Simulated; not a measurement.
# The cost of calculations on CH3NSiZn

CH3NSiZn has 7 atoms, and is taken here as neutral and with spin multiplicity 1. A run at the r²SCAN-D4/def2-SVP level (92 basis functions) needed 1.9 s, on 2 threads of an Arm Neoverse V1.

Neighbour distances include: Zn–Si 2.66 Å, Zn–C 2.22 Å, Si–N 1.75 Å, C–N 1.18 Å. Single points, computed with an electronic-structure code. Each one ran with 2 threads of an Arm Neoverse V1.
- r²SCAN-D4 (def2-SVP, 92 functions; no search from other starts): 1.9 s; energy −2162.89211 hartree
- HF (STO-3G, 40 functions): 1.4 s; energy −2135.59238 hartree

No cost ratio is given, since the runs differ in settings.

The r²SCAN-D4/def2-SVP run was launched with `dft run input.yaml --threads 2 --pin off --max-ram 4350MiB --events-out events.jsonl --progress --plain --runs-dir runs`.

Each time is the wall time of a single run on a shared host, where other jobs can slow it. The program was a development build of December 2026, and later builds may differ in speed. Unless noted, its times include a search for a lower state from other starts. The results hold for the settings shown, and need not be converged.
